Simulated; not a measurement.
How long does HSE06 take for ScSF?

The system is a crystal of composition ScSF. A run at the HSE06 level (3 atoms, 6×6×6 k mesh) finished in 7.3 min, on 1 thread of an Arm Neoverse V2.

Cell: 3 atoms, space group R3m, edges of 4.634 Å, angles of 46.7°, 16.04 Å³ per atom. Single points, run with an electronic-structure code. Settings: plane waves to 420 eV with PAW; a 6×6×6 k mesh; no spin polarisation. Each one ran with 1 thread of an Arm Neoverse V2.

Method      Gap (eV)  Pressure (GPa)  Largest force (eV/Å)  Wall time  Notes
LDA         2.39      −4.8            0.210                 25 s       also forces, stress, bands on a path, DOS, Bader charges, populations and fields on a grid
PBE-D3(BJ)  2.55      –               –                     3.0 s      started from an earlier run; also analysis of states
HSE06       3.77      0.9             0.147                 7.3 min    also forces, stress, bands on a path, DOS, populations and fields on a grid

No ratio to PBE-D3(BJ) is drawn for HSE06, since the runs differ in settings. The gap is 1.22 eV wider with HSE06 than with PBE-D3(BJ).

The HSE06 run was launched with:
    dft run input.yaml --threads 1 --pin off --max-ram 2560MiB --backend cpu --events-out ev --progress --plain --runs-dir out

Times are wall-clock times, each measured once on a host shared with other jobs, which makes it rough. The program was a development build of December 2026, and later builds may differ in speed. Gaps are read on the k mesh, which can miss the band edges. Results belong to these settings; their convergence is not shown here.
